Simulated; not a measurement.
# What PBE and r²SCAN cost for NaO4Cl

The system is a crystal of composition NaO4Cl. A relaxation of the atoms at the r²SCAN level (6 atoms, 8×8×8 k mesh) took 90 s, on 1 thread of an Arm Neoverse V1. Every run below took under five minutes.

Starting cell: 6 atoms, space group F-43m, edges of 5.127 Å, angles of 60°, 15.88 Å³ per atom. Relaxations of the atoms, run with an electronic-structure code. Settings: no spin polarisation.
- PBE-D3(BJ) (plane waves to 420 eV with PAW; 6×6×6 mesh; also fields on a grid): 22 s on 1 thread of an Arm Neoverse V2; gap 4.59 eV
- r²SCAN (plane waves to 500 eV with PAW; 8×8×8 mesh; also populations and field gradients): 90 s on 1 thread of an Arm Neoverse V1; gap 5.30 eV

No cost ratio is given, since the runs differ in hardware and settings.

The r²SCAN run was launched with `dft run input.yaml --threads 1 --pin off --max-ram 3072MiB --backend cpu --events-out ev --progress --plain --runs-dir out`.

Times are wall-clock times, each measured once on a shared host, where other jobs can slow it. The program was a development build of December 2026, and later builds may differ in speed. Gaps are read on the k mesh, which can miss the band edges. The results hold for the settings shown, and need not be converged.
